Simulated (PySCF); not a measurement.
# What CAM-B3LYP and PBE0 cost for LiBCl4

LiBCl4 has 6 atoms, and is taken here as neutral and with spin multiplicity 1. An NMR calculation at the PBE0/pcSseg-2 level (229 basis functions) took 33 s in PySCF, on 1 thread of an Arm Neoverse V2.

Neighbour distances: B–Cl 1.72 to 1.76 Å, Li–Cl 2.06 to 2.59 Å. TDDFT calculation with polarisability, run with PySCF 2.14.0 (with in-house routines). Settings: def2-SVPD (140 functions); density fitting. CAM-B3LYP (6 singlets and 2 triplets) took 17 s on 1 thread of an Arm Neoverse V2. Result: lowest singlet excitation 4.32 eV, HOMO–LUMO gap 6.17 eV.

The geometry is the same as above. NMR calculation with field gradients and a triplet excitation, run with PySCF 2.14.0 (with in-house routines). Settings: pcSseg-2 (229 functions); density fitting. PBE0 took 33 s on 1 thread of an Arm Neoverse V2. Result: HOMO–LUMO gap 3.65 eV.

Times are wall-clock times, each measured once on a shared host, where other jobs can slow it. The results hold for the settings shown, and need not be converged.
